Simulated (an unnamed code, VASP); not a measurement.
How long does r²SCAN take for CsTiO3?

The system is a crystal of composition CsTiO3. A relaxation of cell and atoms at the r²SCAN level (5 atoms, 6×6×6 k mesh) took 29 min in VASP, with 1 MPI rank on an Intel Xeon Platinum 8375C (Ice Lake).

Starting cell: 5 atoms, space group R3m, edges of 4.157 Å, angles of 89.8°, 14.37 Å³ per atom. Relaxation of cell and atoms, computed with VASP 6.6.1. Settings: plane waves to 660 eV with PAW (Cs_sv, O, Ti_sv); a 6×6×6 k mesh; no spin polarisation. r²SCAN took 29 min with 1 MPI rank on an Intel Xeon Platinum 8375C (Ice Lake). Result: relaxed volume 14.56 Å³/atom, no gap.

The time of r²SCAN includes a first relaxation with PBE, which took 7.4 min.

Starting cell: 5 atoms, space group R3m, edges of 4.260 Å, angles of 89.8°, 15.46 Å³ per atom. Relaxation of cell and atoms, run with the unnamed code. Further output: populations and fields on a grid. Settings: plane waves to 420 eV with PAW; a 12×12×12 k mesh; spin-polarised; PBE. Result: relaxed volume 15.55 Å³/atom, no gap, net moment 1.00 μB.

Each step of the r²SCAN run was launched with:
    mpirun -np 1 vasp_std > vasp.out

Each time is the wall time of a single run on a host shared with other jobs, which makes it rough. The results hold for the settings shown, and need not be converged.
